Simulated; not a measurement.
# What r²SCAN and CCSD(T) cost for MgB2NH2Cl

MgB2NH2Cl (SMILES [Cl][Mg][N]1BB1) has 7 atoms, and is taken here as neutral and with spin multiplicity 1. A run at the CCSD(T)/def2-SVP level (88 basis functions) took 19 s, on 1 thread of an AMD EPYC (Zen 3). Every run below took under a minute.

Neighbour distances include: Mg–Cl 2.20 Å, Mg–N 1.94 Å, B–N 1.43 Å, B–B 1.59 Å. Single points, run with an electronic-structure code. Hardware for each run: 1 thread of an AMD EPYC (Zen 3).

| Method | Basis | Energy (hartree) | Correlation energy (hartree) | Wall time | Notes |
| --- | --- | --- | --- | --- | --- |
| MP2 | def2-TZVPP (195 functions) | −765.01973 | −0.77005 | 12 s | 9 frozen orbitals |
| CCSD(T) | def2-SVP (88 functions) | −764.44143 | −0.53459 | 19 s | 9 frozen orbitals |

No ratio is drawn from the two times, since the runs differ in settings.

Another geometry was used too. Neighbour distances include: Mg–Cl 2.15 Å, Mg–N 1.95 Å, B–N 1.40 Å, B–B 1.57 Å. Single point, run with an electronic-structure code. Settings: def2-SVP (88 functions); no search from other starts. r²SCAN-D4 took 8.2 s on 1 thread of an AMD EPYC (Zen 3). Result: energy −765.59822 hartree.

A busy host probably lengthened the run of r²SCAN-D4.

The CCSD(T)/def2-SVP run was launched with `dft run input.yaml --threads 1 --pin off --max-ram 2610MiB --events-out events.jsonl --progress --plain --runs-dir runs`.

Times are wall-clock times, each measured once on a shared host, where other jobs can slow it. The times of the program are those of a development build of December 2026. Unless noted, its times include a search for a lower state from other starts. The results hold for the settings shown, and need not be converged.
